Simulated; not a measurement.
# SnICl at 2 levels of theory: results, times and hardware

The system is a crystal of composition SnICl. A relaxation of cell and atoms at the r²SCAN+rVV10 level (6 atoms, 6×6×4 k mesh) needed 46 s, on 2 threads of an Arm Neoverse V2. Every run below took under a minute.

Starting cell: 6 atoms, space group P6_3/mmc, edges of 5.265, 5.265 and 6.980 Å, angles of 90°, 90° and 120°, 27.93 Å³ per atom. Relaxation of cell and atoms, computed with an electronic-structure code. Settings: plane waves to 500 eV with PAW; a 6×6×4 k mesh; no spin polarisation. r²SCAN+rVV10 took 46 s on 2 threads of an Arm Neoverse V2. Result: relaxed volume 28.93 Å³/atom, no gap.

Starting cell: 6 atoms, space group P6_3/mmc, edges of 4.653, 4.653 and 10.779 Å, angles of 90°, 90° and 120°, 33.69 Å³ per atom. Relaxation of cell and atoms, run with an electronic-structure code. Settings: plane waves to 420 eV with PAW; a 6×6×2 k mesh; no spin polarisation. PBEsol took 36 s on 2 threads of an Arm Neoverse V2. Result: relaxed volume 27.93 Å³/atom, no gap.

The r²SCAN+rVV10 run was launched with `dft run input.yaml --threads 2 --pin off --max-ram 2211MiB --backend cpu --events-out ev --progress --plain --runs-dir out`.

Each time is the wall time of a single run on a host shared with other jobs, which makes it rough. The times of the program are those of a development build of December 2026. The results hold for the settings shown, and need not be converged.
